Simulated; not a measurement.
CH5BrO2Si at 3 levels of theory: results, times and hardware

CH5BrO2Si has 10 atoms, and is taken here with a charge of +1 and with spin multiplicity 2. A run at the MP2/pcseg-2 level (237 basis functions) finished in 70 s, on 4 threads of an Arm Neoverse V1. Every run below took under five minutes.

Neighbour distances include: C–Br 1.95 Å, Si–O 1.63 to 1.64 Å, Si–C 1.88 Å, Si–H 1.48 Å. Single points, run with an electronic-structure code. Each run used 4 threads of an Arm Neoverse V1.

Method  Basis                         Energy (hartree)  Correlation energy (hartree)  Wall time  Notes
SVWN5   x2c-TZVPPall (253 functions)  −3081.58070       –                             17 s       unrestricted
ωB97X   pcseg-2 (237 functions)       −3055.06313       –                             53 s       restricted open-shell; also forces
MP2     pcseg-2 (237 functions)       −3052.67281       −0.95622                      70 s       17 frozen orbitals; restricted open-shell

No ratio to SVWN5/x2c-TZVPPall is drawn for ωB97X/pcseg-2 or MP2/pcseg-2, since the runs differ in settings.

The MP2/pcseg-2 run was launched with:
    dft run in.yaml --threads 4 --pin off --events-out ev --progress --plain --max-ram 10444MiB

Each time is the wall time of a single run on a shared host, where other jobs can slow it. The program was a development build of December 2026, and later builds may differ in speed. Unless noted, its times include a search for a lower state from other starts. Results belong to these settings; their convergence is not shown here.
